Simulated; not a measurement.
# CH5FSeSi: results and run times by method

CH5FSeSi (SMILES F[SiH2]C[SeH]) has 9 atoms, and is taken here as neutral and with spin multiplicity 1. A run at the r²SCAN-D4/def2-SVP level (103 basis functions) needed 1.8 s, on 2 threads of an Arm Neoverse V1. Every run below took under ten seconds.

Neighbour distances include: C–Se 1.97 Å, Si–F 1.61 Å, Si–C 1.90 Å, Se–H 1.45 Å. Single points, run with an electronic-structure code. Hardware for each run: 2 threads of an Arm Neoverse V1.

| Method | Basis | Energy (hartree) | Wall time | Notes |
| --- | --- | --- | --- | --- |
| r²SCAN-D4 | def2-SVP (103 functions) | −2831.46085 | 1.8 s | no search from other starts |
| HF | STO-3G (42 functions) | −2797.53212 | 0.22 s |  |

No cost ratio is given, since the runs differ in settings.

The r²SCAN-D4/def2-SVP run was launched with `dft run input.yaml --threads 2 --pin off --max-ram 4350MiB --events-out events.jsonl --progress --plain --runs-dir runs`.

Times are wall-clock times, each measured once on a host shared with other jobs, which makes it rough. The program was a development build of December 2026, and later builds may differ in speed. Unless noted, its times include a search for a lower state from other starts. Results belong to these settings; their convergence is not shown here.
